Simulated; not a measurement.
# Timings for Si15C15Cl: PBE, HSE06 and more

The system is a supercell of composition Si15C15Cl. A run at the HSE06 level (31 atoms, 1×1×1 shifted k mesh) took 21 s, on 8 threads of an Intel Xeon Platinum 8488C (Sapphire Rapids), building on an earlier run.

Cell: 31 atoms, edges of 6.188, 6.188 and 10.129 Å, angles of 90°, 90° and 120°, 10.83 Å³ per atom. Single points with forces, computed with an electronic-structure code. Settings: a 1×1×1 shifted k mesh; spin-polarised; total moment held. Each one ran with 8 threads of an Intel Xeon Platinum 8488C (Sapphire Rapids).
- PBE (plane waves to 550 eV with PAW (an earlier set)): 3.4 s; gap 0.55 eV, largest force 0.024 eV/Å, net moment 1.00 μB
- r²SCAN (plane waves to 500 eV with PAW (an earlier set)): 5.0 s; gap 0.78 eV, largest force 0.326 eV/Å, net moment 1.00 μB
- HSE06 (plane waves to 420 eV with PAW (an earlier set); started from an earlier run; also populations, field gradients and analysis of states): 21 s; largest force 0.467 eV/Å

No ratio to PBE is drawn for r²SCAN or HSE06, since the runs differ in settings. At one k point in this cell, the results of HSE06 may be off.

The HSE06 run was launched with `dft run input.yaml --threads 8 --pin off --max-ram 18841MiB --backend cpu --events-out ev --progress --plain --runs-dir out`.

Times are wall-clock times, each measured once on a shared host, where other jobs can slow it. The times of the program are those of a development build of December 2026. With spin, its times can include a search for a lower state. Gaps lie between the cell's highest filled and lowest empty level on the k mesh. The 1×1×1 mesh is coarse, and a denser one would cost more. The results hold for the settings shown, and need not be converged.
